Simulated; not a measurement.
# CH2Si2: results and run times by method

CH2Si2 has 5 atoms, and is taken here as neutral and with spin multiplicity 1. A run at the r²SCAN-D4/def2-SVP level (60 basis functions) needed 1.2 s, on 1 thread of an Arm Neoverse V2.

Neighbour distances: Si–C 1.77 to 1.86 Å, Si–H 1.52 Å, C–H 1.08 Å. Single points, computed with an electronic-structure code. Each run used 1 thread of an Arm Neoverse V2.

| Method | Basis | Energy (hartree) | HOMO–LUMO gap (eV) | Wall time | Notes |
| --- | --- | --- | --- | --- | --- |
| r²SCAN-D4 | def2-SVP (60 functions) | −617.88948 | 2.36 | 1.2 s | no search from other starts |
| HF | STO-3G (25 functions) | −609.59639 | – | 0.08 s |  |

No ratio is drawn from the two times, since the runs differ in settings.

The r²SCAN-D4/def2-SVP run was launched with `dft run input.yaml --threads 1 --pin off --max-ram 2610MiB --events-out events.jsonl --progress --plain --runs-dir runs`.

Each time is the wall time of a single run on a shared host, where other jobs can slow it. The program was a development build of December 2026, and later builds may differ in speed. Unless noted, its times include a search for a lower state from other starts. Results belong to these settings; their convergence is not shown here.
